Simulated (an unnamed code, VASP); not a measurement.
LiGeN at 4 levels of theory: results, times and hardware

The system is a crystal of composition LiGeN. A run at the HSE06 level (6 atoms, 6×6×2 k mesh) finished in 54 s in the unnamed code, on 4 threads of an Intel Xeon at 2.5 GHz (Skylake/Cascade Lake).

Cell: 6 atoms, space group P6_3mc, edges of 2.987, 2.987 and 9.353 Å, angles of 90°, 90° and 120°, 12.05 Å³ per atom. Single points with forces and stress, run with the unnamed code. Settings: no spin polarisation.

Method  Basis        k mesh  Gap (eV)  Pressure (GPa)  Largest force (eV/Å)  Wall time  Hardware                                                 Notes
PBE     PAW, 420 eV  6×6×2   1.52      3.2             0.445                 2.6 s      4 threads, Intel Xeon at 2.5 GHz (Skylake/Cascade Lake)
r²SCAN  PAW, 500 eV  9×9×2   2.03      0.0             0.003                 4.3 s      2 threads, Arm Neoverse V2
HSE06   PAW, 420 eV  6×6×2   2.23      −1.1            0.202                 54 s       4 threads, Intel Xeon at 2.5 GHz (Skylake/Cascade Lake)  also fields on a grid
PBE0    PAW, 420 eV  6×6×2   2.89      −1.1            0.223                 43 s       4 threads, Arm Neoverse V2                               also bands on a path and fields on a grid

No ratio to PBE is drawn for r²SCAN, HSE06 or PBE0, since the runs differ in hardware or settings. The gap is 0.71 eV wider with HSE06 than with PBE.

Starting cell: 6 atoms, space group P6_3mc, edges of 3.012, 3.012 and 9.419 Å, angles of 90°, 90° and 120°, 12.34 Å³ per atom. Relaxations of cell and atoms, computed with VASP 6.6.1. Settings: no spin polarisation. Each run used 1 MPI rank on an Intel Xeon.

Method  Basis                         k mesh   Relaxed volume (Å³/atom)  Gap (eV)
PBE     PAW (Ge_d, Li_sv, N), 750 eV  12×12×4  12.35                     1.46
r²SCAN  PAW (Ge_d, Li_sv, N), 830 eV  6×6×2    12.06                     1.85

The HSE06 run was launched with:
    dft run input.yaml --threads 4 --pin off --max-ram 4608MiB --backend cpu --events-out ev --progress --plain --runs-dir out

Times are wall-clock times, each measured once on a shared host, where other jobs can slow it. The unnamed code was a development build of December 2026, and later builds may differ in speed. Gaps are read on the k mesh, which can miss the band edges. The results hold for the settings shown, and need not be converged.
